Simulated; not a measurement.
# The cost of calculations on CH5NbO4

CH5NbO4 has 11 atoms, and is taken here with a charge of −1 and with spin multiplicity 2. A run at the PBE0/def2-SVPD level (186 basis functions) finished in 9.9 s, on 2 threads of an Arm Neoverse V2. Every run below took under five minutes.

Neighbour distances: Nb–O 1.70 to 1.90 Å, C–O 1.39 Å, O–H 0.96 Å, C–H 1.10 Å. Single point, run with an electronic-structure code. Settings: def2-SVPD (186 functions); unrestricted; no search from other starts; core potential. PBE0 took 9.9 s on 2 threads of an Arm Neoverse V2. Result: energy −398.56429 hartree.

Another geometry was used too. Neighbour distances: Nb–O 1.70 to 1.91 Å, C–O 1.40 Å, O–H 0.96 Å, C–H 1.09 Å. Single point with forces, run with an electronic-structure code. Settings: def2-TZVPP (281 functions); unrestricted; core potential. r²SCAN took 84 s on 4 threads of an Arm Neoverse V2. Result: energy −399.21562 hartree.

The PBE0/def2-SVPD run was launched with `dft run input.yaml --threads 2 --pin off --max-ram 6090MiB --events-out events.jsonl --progress --plain --runs-dir runs`.

Times are wall-clock times, each measured once on a host shared with other jobs, which makes it rough. The times of the program are those of a development build of December 2026. Unless noted, its times include a search for a lower state from other starts. Results belong to these settings; their convergence is not shown here.
